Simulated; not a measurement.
# How long does CCSD(T) take for SnNH7S?

SnNH7S has 10 atoms, and is taken here as neutral and with spin multiplicity 1. A run at the CCSD(T)/def2-TZVPP level (221 basis functions) needed 70 s, on 4 threads of an Intel Xeon Platinum 8488C (Sapphire Rapids). Every run below took under five minutes.

Neighbour distances: Sn–N 2.05 Å, Sn–H 1.70 to 1.71 Å, S–H 1.34 to 1.36 Å, N–H 1.01 Å. No bond of normal length joins SnNH5 and H2S, which come within 2.08 Å. The geometry need not be a minimum. Single points, computed with an electronic-structure code. Settings: core potential. Each run used 4 threads of an Intel Xeon Platinum 8488C (Sapphire Rapids).

| Method | Basis | Energy (hartree) | Correlation energy (hartree) | HOMO–LUMO gap (eV) | Wall time | Notes |
| --- | --- | --- | --- | --- | --- | --- |
| BLYP-D4 | def2-TZVPP (221 functions) | −671.39495 | – | – | 1.9 s |  |
| PBE-D4 | def2-TZVPP (221 functions) | −671.22044 | – | – | 1.7 s |  |
| B97M-V | def2-TZVPP (221 functions) | −671.36638 | – | – | 6.0 s |  |
| r²SCAN-D4 | def2-TZVPP (221 functions) | −671.48962 | – | – | 3.0 s |  |
| B3LYP-D4 | def2-TZVPP (221 functions) | −671.58307 | – | – | 2.1 s |  |
| PBE0-D4 | def2-TZVPP (221 functions) | −671.27112 | – | 6.49 | 2.3 s |  |
| ωB97M-V | def2-TZVPP (221 functions) | −671.35539 | – | – | 6.5 s |  |
| PBE-QIDH | def2-TZVPP (221 functions) | −670.97924 | – | – | 4.7 s | 10 frozen orbitals |
| MP2 | def2-QZVPP (419 functions) | −670.44329 | −1.00564 | – | 17 s | 10 frozen orbitals |
| RPA@PBE | def2-TZVPP (221 functions) | −670.60135 | −1.22851 | – | 4.5 s | 10 frozen orbitals |
| CCSD(T) | def2-TZVPP (221 functions) | −670.24918 | −0.82802 | – | 70 s | 10 frozen orbitals |

With matching settings and hardware, PBE-QIDH/def2-TZVPP took about 2.8 times as long as PBE-D4/def2-TZVPP, RPA@PBE/def2-TZVPP about 2.7 times and CCSD(T)/def2-TZVPP about 42 times. No ratio to PBE-D4/def2-TZVPP is drawn for MP2/def2-QZVPP, since the runs differ in settings.

The CCSD(T)/def2-TZVPP run was launched with `dft run in.yaml --threads 4 --pin off --events-out ev --progress --plain --max-ram 9574MiB`.

Each time is the wall time of a single run on a shared host, where other jobs can slow it. The program was a development build of December 2026, and later builds may differ in speed. Unless noted, its times include a search for a lower state from other starts. The results hold for the settings shown, and need not be converged.
